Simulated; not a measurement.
# Be2N2H4Cl2: results and run times by method

Be2N2H4Cl2 has 10 atoms, and is taken here with a charge of +1 and with spin multiplicity 2. A run at the PBE0-D4/def2-TZVP level (198 basis functions) took 16 s, on 4 threads of an Intel Xeon at 2.5 GHz, building on an earlier run. Every run below took under a minute.

Neighbour distances: Be–Cl 1.87 Å, Be–N 1.71 Å, Be–Be 2.28 Å, N–H 1.03 Å. Single points, run with an electronic-structure code. Settings: def2-TZVP (198 functions); unrestricted; no search from other starts; started from an earlier run. Each run used 4 threads of an Intel Xeon at 2.5 GHz.

| Method | Energy (hartree) | Wall time |
| --- | --- | --- |
| PBE-D4 | −1061.26694 | 8.0 s |
| r²SCAN-D4 | −1061.69353 | 15 s |
| PBE0-D4 | −1061.34142 | 16 s |

No ratio to PBE-D4 is drawn for r²SCAN-D4 or PBE0-D4, because of a start from an earlier run.

The PBE0-D4 run was launched with `dft run in.yaml --threads 4 --pin off --events-out ev --progress --plain --max-ram 3916MiB`.

Times are wall-clock times, each measured once on a shared host, where other jobs can slow it. The program was a development build of December 2026, and later builds may differ in speed. The results hold for the settings shown, and need not be converged.
